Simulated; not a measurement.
# Timings for Li2H3: PBE, CCSD(T) and more

Li2H3 has 5 atoms, and is taken here with a charge of −1 and with spin multiplicity 1. A run at the CCSD(T)/def2-TZVPD level (61 basis functions) needed 0.55 s, on 4 threads of an Arm Neoverse V1, building on an earlier run. Every run below took under ten seconds.

Neighbour distances: Li–Li 2.57 Å, Li–H 1.69 to 1.98 Å, H–H 0.76 Å. Single points, computed with an electronic-structure code. Settings: def2-TZVPD (61 functions). Hardware for each run: 4 threads of an Arm Neoverse V1.

| Method | Energy (hartree) | Correlation energy (hartree) | HOMO–LUMO gap (eV) | Wall time | Notes |
| --- | --- | --- | --- | --- | --- |
| PBE-D4 | −16.73194 | – | 0.35 | 0.35 s | no search from other starts; started from an earlier run |
| r²SCAN-D4 | −16.76494 | – | 0.43 | 0.85 s | no search from other starts; started from an earlier run |
| PBE0-D4 | −16.73985 | – | 1.03 | 0.35 s |  |
| CCSD(T) | −16.73854 | −0.17983 | – | 0.55 s | no frozen orbitals; no search from other starts; started from an earlier run |

No ratio to PBE-D4 is drawn for r²SCAN-D4, PBE0-D4 or CCSD(T), because of different settings or a start from an earlier run. The highest filled level lies above zero in at least one run, where the extra charge is then held only by the finite basis.

The CCSD(T) run was launched with `dft run in.yaml --threads 4 --pin off --events-out ev --progress --plain --max-ram 3916MiB`.

Times are wall-clock times, each measured once on a host shared with other jobs, which makes it rough. The program was a development build of December 2026, and later builds may differ in speed. Unless noted, its times include a search for a lower state from other starts. Results belong to these settings; their convergence is not shown here.
